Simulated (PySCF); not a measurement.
# What X3LYP and PBE0 cost for C5H3ClFNO

C5H3ClFNO (SMILES [O-][n+]1cc(Cl)ccc1F) has 12 atoms, and is taken here as neutral and with spin multiplicity 1. An NMR calculation at the PBE0/pcSseg-1 level (175 basis functions) took 39 s in PySCF, on 1 thread of an Arm Neoverse N1. Every run below took under five minutes.

Neighbour distances include: C–Cl 1.72 Å, N–O 1.25 Å, C–F 1.33 Å, C–N 1.36 Å. NMR calculations with field gradients, run with PySCF 2.14.0 (with in-house routines). Settings: density fitting. Hardware for each run: 1 thread of an Arm Neoverse N1.
- PBE0 (pcSseg-1, 175 functions): 39 s; mean C shielding 46.5 ppm, mean H shielding 24.16 ppm, HOMO–LUMO gap 5.09 eV
- X3LYP (IGLO-II, 229 functions; also a triplet excitation and fields on a grid): 65 s; mean C shielding 44.0 ppm, mean H shielding 24.88 ppm, HOMO–LUMO gap 4.83 eV

No cost ratio is given, since the runs differ in settings.

Each time is the wall time of a single run on a shared host, where other jobs can slow it. Results belong to these settings; their convergence is not shown here.
